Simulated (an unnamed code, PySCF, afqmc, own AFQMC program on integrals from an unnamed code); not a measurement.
# AFQMC/HF for H2F

H2F has 3 atoms, and is taken here as neutral and with spin multiplicity 2. A run at the AFQMC/HF/cc-pVTZ level (58 basis functions) finished in afqmc, on one NVIDIA H100 GPU and 2 threads of an AMD EPYC 7R13 (Zen 3), building on an earlier run.

Neighbour distances: F–H 1.01 Å. No bond of normal length joins H and HF, which come within 0.89 Å. The geometry need not be a minimum. Single points, run with the unnamed code.

| Method | Basis | Energy (hartree) | Correlation energy (hartree) | Wall time | Hardware | Notes |
| --- | --- | --- | --- | --- | --- | --- |
| PBE | cc-pVDZ (24 functions) | −100.81698 | – | 0.24 s | 1 thread, AMD EPYC 7R13 (Zen 3) | unrestricted |
| r²SCAN | cc-pVDZ (24 functions) | −100.87710 | – | 0.48 s | 1 thread, AMD EPYC 7R13 (Zen 3) | unrestricted |
| HF | cc-pVDZ (24 functions) | −100.47496 | – | 0.09 s | 1 thread, AMD EPYC 7R13 (Zen 3) | unrestricted |
| B3LYP | cc-pVDZ (24 functions) | −100.91836 | – | 0.24 s | 1 thread, AMD EPYC 7R13 (Zen 3) | unrestricted |
| HSE06 | cc-pVDZ (24 functions) | −100.81511 | – | 0.30 s | 1 thread, AMD EPYC 7R13 (Zen 3) | unrestricted |
| PBE0 | cc-pVDZ (24 functions) | −100.81915 | – | 0.24 s | 1 thread, AMD EPYC 7R13 (Zen 3) | unrestricted |
| B2PLYP | cc-pVDZ (24 functions) | −100.83716 | – | 0.27 s | 1 thread, AMD EPYC 7R13 (Zen 3) | 1 frozen orbital; unrestricted |
| MP2 | def2-SVP (24 functions) | −100.59337 | −0.20681 | 0.12 s | 1 thread, Arm Neoverse V2 | 1 frozen orbital; unrestricted; no search from other starts; also forces |
| RPA@PBE | cc-pVDZ (24 functions) | −100.79253 | −0.32762 | 0.27 s | 1 thread, AMD EPYC 7R13 (Zen 3) | 1 frozen orbital; unrestricted |
| SC-NEVPT2(3,3) | cc-pVDZ (24 functions) | −100.68691 | – | 0.15 s | 1 thread, AMD EPYC 7R13 (Zen 3) | frozen core; restricted open-shell |
| CCSD(T) | cc-pVDZ (24 functions) | −100.69510 | −0.22014 | 0.45 s | 1 thread, AMD EPYC 7R13 (Zen 3) | 1 frozen orbital; unrestricted |
| CCSD(T) | def2-QZVPP (117 functions) | −100.84473 | −0.31891 | 7.5 s | 1 × NVIDIA H100 + 1 thread, AMD EPYC 7R13 (Zen 3) | 1 frozen orbital; unrestricted |
| CCSDT(Q) | cc-pVDZ (24 functions) | −100.69575 | −0.22079 | 3.3 s | 1 thread, AMD EPYC 7R13 (Zen 3) | 1 frozen orbital; unrestricted |
| CCSDTQ | cc-pVDZ (24 functions) | −100.69572 | −0.22076 | 14 s | 1 × NVIDIA H100 + 2 threads, AMD EPYC 7R13 (Zen 3) | 1 frozen orbital; unrestricted |
| full CI | cc-pVDZ (24 functions) | −100.69573 | – | 16 s | 1 × NVIDIA H100 + 2 threads, AMD EPYC 7R13 (Zen 3) | 1 frozen orbital; restricted open-shell |

No ratio to PBE/cc-pVDZ is drawn for the higher levels, because of different hardware or settings or searches for a lower state. CCSDTQ/cc-pVDZ lies 0.62 millihartree below CCSD(T)/cc-pVDZ.

The geometry is the same as above. Single point, run with afqmc (an in-house AFQMC program). Settings: cc-pVTZ (58 functions); unrestricted; 9 correlated electrons; integrals made beforehand; AFQMC/HF (phaseless, with the HF trial state; statistical error 0.90 millihartree) on one NVIDIA H100 GPU and 2 threads of an AMD EPYC 7R13 (Zen 3). Result: energy −100.80709 hartree.

Another geometry was used too. Neighbour distances: F–H 0.92 Å. No bond of normal length joins HF and H, which come within 2.74 Å. Single points, computed with PySCF 2.14.0 (with in-house routines). Settings: ma-def2-TZVP (47 functions); unrestricted; density fitting. Each one ran with 1 thread of an Arm Neoverse V2.

| Method | Energy (hartree) | Dipole (D) |
| --- | --- | --- |
| PBE-D3(BJ) | −100.89370 | 1.88 |
| r²SCAN-D3(BJ) | −100.94652 | 1.91 |
| HF | −100.56289 | 2.03 |
| HSE06 | −100.90402 | 1.93 |

No ratio to PBE-D3(BJ) is drawn for r²SCAN-D3(BJ) or HSE06, because of different settings or a very short run.

The AFQMC/HF/cc-pVTZ run was launched with `afqmc ham --method phaseless --trial hf --walkers 4000 --populations 20 --least-time 40 --time-step 0.005 --steps-per-block 20 --equilibration-blocks 112 --max-blocks 4000 --target-error 0.0009000000000000001 --factor-cut 1e-05 --start spin_pure --seed 3079 --taylor-order 6`.

Each time is the wall time of a single run on a host shared with other jobs, which makes it rough. Other jobs may have used the GPU too. The unnamed code was a development build of December 2026, and later builds may differ in speed. Unless noted, its times include a search for a lower state from other starts. Results belong to these settings; their convergence is not shown here.
